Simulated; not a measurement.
# CH4N at 3 levels of theory: results, times and hardware

CH4N (SMILES [CH][NH3+]) has 6 atoms, and is taken here with a charge of +1 and with spin multiplicity 3, which need not be its ground state. A run at the CCSD(T)/def2-TZVPP level (118 basis functions) finished in 44 s, on 1 thread of an AMD EPYC (Zen 3). Every run below took under a minute.

Neighbour distances: C–N 1.44 Å, N–H 1.04 Å, C–H 1.10 Å. Single points, computed with an electronic-structure code. Settings: unrestricted. Hardware for each run: 1 thread of an AMD EPYC (Zen 3).
- PBE0 (def2-TZVPD, 110 functions; also forces): 6.3 s; energy −94.76137 hartree
- CCSD(T) (def2-TZVPP, 118 functions; 2 frozen orbitals): 44 s; energy −94.67980 hartree, correlation energy −0.35283 hartree

No cost ratio is given, since the runs differ in settings.

Another geometry was used too. Neighbour distances: C–N 1.40 Å, N–H 1.04 Å, C–H 1.07 Å. Single point, run with an electronic-structure code. Settings: def2-SVP (48 functions); unrestricted; no search from other starts. r²SCAN-D4 took 2.9 s on 1 thread of an AMD EPYC (Zen 3). Result: energy −94.71351 hartree.

The CCSD(T)/def2-TZVPP run was launched with `dft run input.yaml --threads 1 --pin off --max-ram 2610MiB --events-out events.jsonl --progress --plain --runs-dir runs`.

Each time is the wall time of a single run on a host shared with other jobs, which makes it rough. The times of the program are those of a development build of December 2026. Unless noted, its times include a search for a lower state from other starts. Results belong to these settings; their convergence is not shown here.
